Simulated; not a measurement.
# SrTi2O4: results and run times by method

The system is a crystal of composition SrTi2O4. A run at the r²SCAN level (14 atoms, 10×10×4 k mesh) finished in 84 s, on 1 thread of an Intel Xeon 6975P-C (Granite Rapids). Every run below took under five minutes.

Cell: 14 atoms, space group Cmcm, edges of 5.204, 5.204 and 10.275 Å, angles of 90°, 90° and 144.4°, 11.56 Å³ per atom. Single points with forces and stress, run with an electronic-structure code. Settings: a 10×10×4 k mesh; no spin polarisation. Each one ran with 1 thread of an Intel Xeon 6975P-C (Granite Rapids).

| Method | Basis | Gap (eV) | Pressure (GPa) | Largest force (eV/Å) | Wall time | Notes |
| --- | --- | --- | --- | --- | --- | --- |
| PBE | PAW, 420 eV | none | 0.0 | 0.002 | 2.4 min | also bands on a path, DOS, populations and fields on a grid |
| r²SCAN | PAW, 500 eV | none | −3.7 | 0.139 | 84 s |  |

No ratio is drawn from the two times, since the runs differ in settings.

The r²SCAN run was launched with `dft run input.yaml --threads 1 --pin off --max-ram 2560MiB --backend cpu --events-out ev --progress --plain --runs-dir out`.

Times are wall-clock times, each measured once on a host shared with other jobs, which makes it rough. The program was a development build of December 2026, and later builds may differ in speed. Results belong to these settings; their convergence is not shown here.
